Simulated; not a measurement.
# Timings for C7H12O: LDA, CCSD(T) and more

C7H12O (SMILES COC1=CCCCC1) has 20 atoms, and is taken here as neutral and with spin multiplicity 1. A run at the CCSD(T)/def2-TZVPP level (416 basis functions) needed 38 s, on one NVIDIA H100 GPU and 2 threads of an AMD EPYC 7R13 (Zen 3). Every run below took under a minute.

Neighbour distances: C–O 1.36 to 1.40 Å, C–C 1.33 to 1.52 Å, C–H 1.08 to 1.10 Å. Single points, computed with an electronic-structure code. Hardware for each run: one NVIDIA H100 GPU and 2 threads of an AMD EPYC 7R13 (Zen 3).

| Method | Basis | Energy (hartree) | Correlation energy (hartree) | HOMO–LUMO gap (eV) | Dipole (D) | Wall time | Notes |
| --- | --- | --- | --- | --- | --- | --- | --- |
| LDA | def2-TZVPP (416 functions) | −346.20548 | – | 5.00 | – | 2.2 s |  |
| BLYP-D4 | def2-TZVPP (416 functions) | −349.17668 | – | 5.00 | – | 3.1 s |  |
| B97M-V | def2-TZVPP (416 functions) | −349.29677 | – | 5.54 | – | 3.9 s |  |
| r²SCAN-D4 | def2-TZVPP (416 functions) | −349.10497 | – | 5.55 | 0.53 | 4.2 s | also forces |
| HF | cc-pVTZ-DK (408 functions) | −347.17958 | – | – | 0.68 | 4.5 s | also forces |
| HSE06-D4 | def2-TZVPP (416 functions) | −348.88575 | – | 6.35 | – | 4.3 s |  |
| PBE0-D4 | def2-TZVPP (416 functions) | −348.90710 | – | 7.12 | – | 3.4 s |  |
| ωB97X-V | def2-TZVPP (416 functions) | −349.21040 | – | 11.34 | – | 4.9 s |  |
| B2PLYP | def2-TZVPP (416 functions) | −348.99759 | – | – | – | 7.5 s | 8 frozen orbitals |
| MP2 | def2-QZVPP (816 functions) | −348.55672 | −1.50445 | – | – | 12 s | 8 frozen orbitals |
| RPA@PBE | def2-TZVPP (416 functions) | −349.25928 | −2.30314 | – | – | 4.9 s | 8 frozen orbitals |
| CCSD(T) | def2-TZVPP (416 functions) | −348.57222 | −1.53565 | – | – | 38 s | 8 frozen orbitals |

No ratio to LDA/def2-TZVPP is drawn for the higher levels, because of different settings or a GPU on a shared host.

The CCSD(T)/def2-TZVPP run was launched with `dft run in.yaml --threads 2 --pin off --events-out ev --progress --plain --max-ram 22528MiB --backend cuda --devices 0, --max-vram 18GiB`.

Each time is the wall time of a single run on a shared host, where other jobs can slow it. Other jobs may have used the GPU too. The program was a development build of December 2026, and later builds may differ in speed. Unless noted, its times include a search for a lower state from other starts. Results belong to these settings; their convergence is not shown here.
